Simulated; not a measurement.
# MgTi24O48: results and run times by method

The system is a supercell of composition MgTi24O48 with a charge of +1 per cell. A run at the r²SCAN level (73 atoms, 1×1×1 shifted k mesh) took 7.0 s, on one NVIDIA GB200 GPU and 8 threads of an Arm Neoverse V2.

Cell: 73 atoms, edges of 9.183, 9.183 and 8.817 Å, angles of 90°, 10.18 Å³ per atom. Single point with forces, populations and analysis of states, computed with an electronic-structure code. Settings: plane waves to 500 eV with PAW; a 1×1×1 shifted k mesh; spin-polarised; symmetry off. r²SCAN took 7.0 s on one NVIDIA GB200 GPU and 8 threads of an Arm Neoverse V2. Result: gap 0.06 eV, largest force 0.165 eV/Å, net moment 1.00 μB.

Starting cell: 73 atoms, edges of 9.183, 9.183 and 8.817 Å, angles of 90°, 10.18 Å³ per atom. Its atoms' positions may differ from those above. Relaxation of the atoms, run with an electronic-structure code. Further output: populations. Settings: plane waves to 420 eV with PAW; a 1×1×1 shifted k mesh; spin-polarised; symmetry off. PBEsol took 21 s on one NVIDIA GB200 GPU and 8 threads of an Arm Neoverse V2. Result: gap 0.05 eV, net moment 0.99 μB.

The r²SCAN run was launched with `dft run in.yaml --threads 8 --pin off --max-ram 118750MiB --runs-dir r --events-out ev --progress --plain --backend cuda --devices 0, --max-vram 170GiB`.

Each time is the wall time of a single run on a host shared with other jobs, which makes it rough. Other jobs may have used the GPU too. The times of the program are those of a development build of December 2026. With spin, its times can include a search for a lower state. Gaps lie between the cell's highest filled and lowest empty level on the k mesh. The 1×1×1 mesh is coarse, and a denser one would cost more. The results hold for the settings shown, and need not be converged.
